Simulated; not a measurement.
# CH3FN2 at 11 levels of theory: results, times and hardware

CH3FN2 (SMILES CF.N#N) has 7 atoms, and is taken here as neutral and with spin multiplicity 1. A run at the CCSD(T)/def2-TZVPPD level (202 basis functions) finished in 44 s, on 4 threads of an Arm Neoverse V2.

Neighbour distances: C–F 1.38 Å, N–N 1.09 Å, C–H 1.09 Å. No bond of normal length joins N2 and CH3F, which come within 2.94 Å. Single points, computed with an electronic-structure code. Hardware for each run: 4 threads of an Arm Neoverse V2.

| Method | Basis | Energy (hartree) | Correlation energy (hartree) | HOMO–LUMO gap (eV) | Wall time | Notes |
| --- | --- | --- | --- | --- | --- | --- |
| PBE-D4 | def2-TZVPPD (202 functions) | −249.10469 | – | – | 1.2 s |  |
| revPBE-D4 | def2-TZVPPD (202 functions) | −249.31361 | – | – | 1.2 s |  |
| B97M-V | def2-TZVPPD (202 functions) | −249.32050 | – | – | 4.3 s |  |
| r²SCAN-D4 | def2-TZVPPD (202 functions) | −249.24762 | – | – | 2.2 s |  |
| HF | STO-3G (23 functions) | −244.66213 | – | – | 0.10 s |  |
| B3LYP-D4 | def2-TZVPPD (202 functions) | −249.38701 | – | – | 1.6 s |  |
| HSE06-D4 | def2-TZVPPD (202 functions) | −249.09374 | – | – | 1.7 s |  |
| PBE0-D4 | def2-TZVPPD (202 functions) | −249.10564 | – | 9.56 | 1.5 s |  |
| B2PLYP | def2-TZVPPD (202 functions) | −249.21637 | – | – | 2.6 s | 4 frozen orbitals |
| MP2 | def2-QZVPPD (354 functions) | −248.96951 | −0.86661 | – | 8.5 s | 4 frozen orbitals |
| CCSD(T) | def2-TZVPPD (202 functions) | −248.94826 | −0.85544 | – | 44 s | 4 frozen orbitals |

With matching settings and hardware, PBE0-D4/def2-TZVPPD took about 1.2 times as long as PBE-D4/def2-TZVPPD, B2PLYP/def2-TZVPPD about 2.1 times and CCSD(T)/def2-TZVPPD about 36 times. No ratio to PBE-D4/def2-TZVPPD is drawn for MP2/def2-QZVPPD, since the runs differ in settings.

The CCSD(T)/def2-TZVPPD run was launched with `dft run in.yaml --threads 4 --pin off --events-out ev --progress --plain --max-ram 9574MiB`.

Each time is the wall time of a single run on a shared host, where other jobs can slow it. The program was a development build of December 2026, and later builds may differ in speed. Unless noted, its times include a search for a lower state from other starts. The results hold for the settings shown, and need not be converged.
